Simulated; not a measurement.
# What PBE and HSE06 cost for Li16Nb15O48

The system is a supercell of composition Li16Nb15O48 with a charge of −4 per cell. A run at the HSE06 level (79 atoms, 1×1×1 k mesh) finished in 4.6 min, on 8 threads of an Arm Neoverse V2. Every run below took under five minutes.

Cell: 79 atoms, edges of 11.101 Å, angles of 55.7°, 11.04 Å³ per atom. Single points with forces, computed with an electronic-structure code. Settings: spin-polarised; total moment held. Each run used 8 threads of an Arm Neoverse V2.

| Method | Basis | k mesh | Gap (eV) | Largest force (eV/Å) | Net moment (μB) | Wall time |
| --- | --- | --- | --- | --- | --- | --- |
| PBE | PAW (an earlier set), 420 eV | 1×1×1 shifted | 1.06 | 0.138 | 1.00 | 41 s |
| r²SCAN | PAW (an earlier set), 500 eV | 1×1×1 | 1.68 | 0.392 | 1.00 | 47 s |
| HSE06 | PAW (an earlier set), 420 eV | 1×1×1 | 2.93 | 1.086 | 1.00 | 4.6 min |

No ratio to PBE is drawn for r²SCAN or HSE06, since the runs differ in settings.

The HSE06 run was launched with `dft run input.yaml --threads 8 --pin off --max-ram 19783MiB --backend cpu --events-out ev --progress --plain --runs-dir out`.

Times are wall-clock times, each measured once on a host shared with other jobs, which makes it rough. The times of the program are those of a development build of December 2026. With spin, its times can include a search for a lower state. Gaps lie between the cell's highest filled and lowest empty level on the k mesh. The 1×1×1 mesh is coarse, and a denser one would cost more. Results belong to these settings; their convergence is not shown here.
